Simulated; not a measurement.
# How long does r²SCAN take for LiO?

The system is a crystal of composition LiO. A relaxation of cell and atoms at the r²SCAN+rVV10 level (4 atoms, 8×8×8 k mesh) finished in 27 s, on 2 threads of an Arm Neoverse V1. Every run below took under a minute.

Starting cell: 4 atoms, space group Cmcm, edges of 4.215, 4.215 and 2.704 Å, angles of 90°, 90° and 139.5°, 7.80 Å³ per atom. Relaxation of cell and atoms, run with an electronic-structure code. Settings: plane waves to 500 eV with PAW; an 8×8×8 k mesh; no spin polarisation. r²SCAN+rVV10 took 27 s on 2 threads of an Arm Neoverse V1. Result: relaxed volume 7.74 Å³/atom, no gap.

Starting cell: 4 atoms, space group Cmcm, edges of 4.014, 4.014 and 2.826 Å, angles of 90°, 90° and 138.5°, 7.55 Å³ per atom. Relaxation of cell and atoms, computed with an electronic-structure code. Settings: plane waves to 420 eV with PAW; a 6×6×6 k mesh; no spin polarisation. PBE took 27 s on 1 thread of an Arm Neoverse V1. Result: relaxed volume 8.85 Å³/atom, no gap.

The r²SCAN+rVV10 run was launched with `dft run input.yaml --threads 2 --pin off --max-ram 2211MiB --backend cpu --events-out ev --progress --plain --runs-dir out`.

Each time is the wall time of a single run on a host shared with other jobs, which makes it rough. The times of the program are those of a development build of December 2026. The results hold for the settings shown, and need not be converged.
